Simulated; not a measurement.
# What PBE and r²SCAN cost for VPt3

The system is a crystal of composition VPt3. A relaxation of cell and atoms at the r²SCAN level (4 atoms, 6×6×6 k mesh) finished in 96 s, on 1 thread of a virtual AMD Turin (Zen 5).

Starting cell: 4 atoms, space group I4/mmm, edges of 4.750 Å, angles of 132.3°, 132.3° and 69.7°, 14.36 Å³ per atom. Relaxations of cell and atoms, run with an electronic-structure code. Further output: populations. Settings: spin-polarised.
- PBE (plane waves to 420 eV with PAW; 6×6×6 mesh): 29 s on 4 threads of an Arm Neoverse N1; relaxed volume 14.97 Å³/atom, no gap, net moment 0.66 μB
- PBEsol (plane waves to 420 eV with PAW; 16×16×16 mesh): 18 min on 1 thread of an Arm Neoverse N1; relaxed volume 14.41 Å³/atom, no gap, net moment 0.45 μB
- r²SCAN (plane waves to 500 eV with PAW; 6×6×6 mesh): 96 s on 1 thread of a virtual AMD Turin (Zen 5); relaxed volume 14.72 Å³/atom, no gap, net moment 0.99 μB

No ratio to PBE is drawn for r²SCAN, since the runs differ in hardware and settings.

The r²SCAN run was launched with `dft run input.yaml --threads 1 --pin off --max-ram 3072MiB --backend cpu --events-out ev --progress --plain --runs-dir out`.

Times are wall-clock times, each measured once on a host shared with other jobs, which makes it rough. The times of the program are those of a development build of December 2026. With spin, its times can include a search for a lower state. Some runs may not have reached the lowest state. Results belong to these settings; their convergence is not shown here.
